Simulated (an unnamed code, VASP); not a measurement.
# What r²SCAN cost for MgPb2Se3

The system is a crystal of composition MgPb2Se3. A relaxation of cell and atoms at the r²SCAN+rVV10 level (6 atoms, 6×6×2 k mesh) finished in 2.4 min in the unnamed code, on 2 threads of an AMD EPYC 7R43 (Zen 3).

Starting cell: 6 atoms, space group P3m1, edges of 4.260, 4.260 and 12.675 Å, angles of 90°, 90° and 120°, 33.20 Å³ per atom. Relaxation of cell and atoms, run with the unnamed code. Further output: fields on a grid. Settings: plane waves to 500 eV with PAW; a 6×6×2 k mesh; no spin polarisation. r²SCAN+rVV10 took 2.4 min on 2 threads of an AMD EPYC 7R43 (Zen 3). Result: relaxed volume 33.29 Å³/atom, gap 1.04 eV.

The cell is the same as at the start above. Single point with forces, stress and fields on a grid, computed with VASP 6.6.1. Settings: plane waves to 520 eV with PAW (Mg, Pb_d, Se); a 6×6×2 k mesh; no spin polarisation; PBEsol. Result: gap 0.83 eV, pressure 0.0 GPa, largest force 0.011 eV/Å.

The r²SCAN+rVV10 run was launched with `dft run input.yaml --threads 2 --pin off --max-ram 2211MiB --backend cpu --events-out ev --progress --plain --runs-dir out`.

Times are wall-clock times, each measured once on a host shared with other jobs, which makes it rough. The unnamed code was a development build of December 2026, and later builds may differ in speed. Gaps are read on the k mesh, which can miss the band edges. Results belong to these settings; their convergence is not shown here.
